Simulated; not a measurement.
# Timings for C4H6Zn: HF and r²SCAN

C4H6Zn (SMILES C#CC[CH2][ZnH]) has 11 atoms, and is taken here as neutral and with spin multiplicity 1. A run at the r²SCAN-D4/def2-SVP level (117 basis functions) finished in 7.2 s, on 2 threads of an AMD EPYC (Zen 3). Every run below took under ten seconds.

Neighbour distances: Zn–C 2.03 Å, C–C 1.20 to 1.54 Å, Zn–H 1.54 Å, C–H 1.05 to 1.10 Å. Single points, computed with an electronic-structure code. Hardware for each run: 2 threads of an AMD EPYC (Zen 3).

| Method | Basis | Energy (hartree) | Wall time | Notes |
| --- | --- | --- | --- | --- |
| r²SCAN-D4 | def2-SVP (117 functions) | −1934.84551 | 7.2 s | no search from other starts |
| HF | STO-3G (44 functions) | −1910.16016 | 8.2 s |  |

No ratio is drawn from the two times, since the runs differ in settings. A busy host probably lengthened the run of HF/STO-3G.

The r²SCAN-D4/def2-SVP run was launched with `dft run input.yaml --threads 2 --pin off --max-ram 4350MiB --events-out events.jsonl --progress --plain --runs-dir runs`.

Each time is the wall time of a single run on a shared host, where other jobs can slow it. The program was a development build of December 2026, and later builds may differ in speed. Unless noted, its times include a search for a lower state from other starts. Results belong to these settings; their convergence is not shown here.
